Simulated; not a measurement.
# Timings for ScAlGe: PBE and r²SCAN

The system is a crystal of composition ScAlGe. A relaxation of cell and atoms at the r²SCAN level (6 atoms, 10×10×6 k mesh) took 4.7 min, on 1 thread of an Arm Neoverse V2. Every run below took under five minutes.

Starting cell: 6 atoms, space group Cmcm, edges of 5.348, 5.348 and 5.513 Å, angles of 90°, 90° and 137.1°, 17.90 Å³ per atom. Relaxations of cell and atoms, computed with an electronic-structure code. Settings: no spin polarisation. Each one ran with 1 thread of an Arm Neoverse V2.

| Method | Basis | k mesh | Relaxed volume (Å³/atom) | Gap (eV) | Wall time |
| --- | --- | --- | --- | --- | --- |
| PBE | PAW, 420 eV | 10×10×8 | 18.17 | none | 2.5 min |
| r²SCAN | PAW, 500 eV | 10×10×6 | 17.87 | none | 4.7 min |

No ratio is drawn from the two times, since the runs differ in settings.

The r²SCAN run was launched with `dft run input.yaml --threads 1 --pin off --max-ram 2560MiB --backend cpu --events-out ev --progress --plain --runs-dir out`.

Each time is the wall time of a single run on a shared host, where other jobs can slow it. The program was a development build of December 2026, and later builds may differ in speed. Results belong to these settings; their convergence is not shown here.
